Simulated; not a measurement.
# The cost of calculations on Yb4ScTl

The system is a crystal of composition Yb4ScTl. A run at the r²SCAN level (6 atoms, 6×6×6 k mesh) finished in 80 s, on 1 thread of an Arm Neoverse V1. Every run below took under five minutes.

Starting cell: 6 atoms, space group P6/mmm, edges of 4.088, 4.088 and 8.740 Å, angles of 90°, 90° and 120°, 21.08 Å³ per atom. Relaxation of cell and atoms, computed with an electronic-structure code. Settings: plane waves to 420 eV with PAW; a 5×5×2 k mesh; no spin polarisation. PBE took 2.6 min on 1 thread of an Arm Neoverse V1. Result: relaxed volume 29.27 Å³/atom, no gap.

Another cell: 6 atoms, space group P6/mmm, edges of 5.518, 5.518 and 6.580 Å, angles of 90°, 90° and 120°, 28.92 Å³ per atom. Single point with forces and stress, computed with an electronic-structure code. Settings: plane waves to 500 eV with PAW; a 6×6×6 k mesh; no spin polarisation. r²SCAN took 80 s on 1 thread of an Arm Neoverse V1. Result: no gap, pressure −1.2 GPa, largest force 0.020 eV/Å.

The r²SCAN run was launched with `dft run input.yaml --threads 1 --pin off --max-ram 2560MiB --backend cpu --events-out ev --progress --plain --runs-dir out`.

Each time is the wall time of a single run on a shared host, where other jobs can slow it. The program was a development build of December 2026, and later builds may differ in speed. The results hold for the settings shown, and need not be converged.
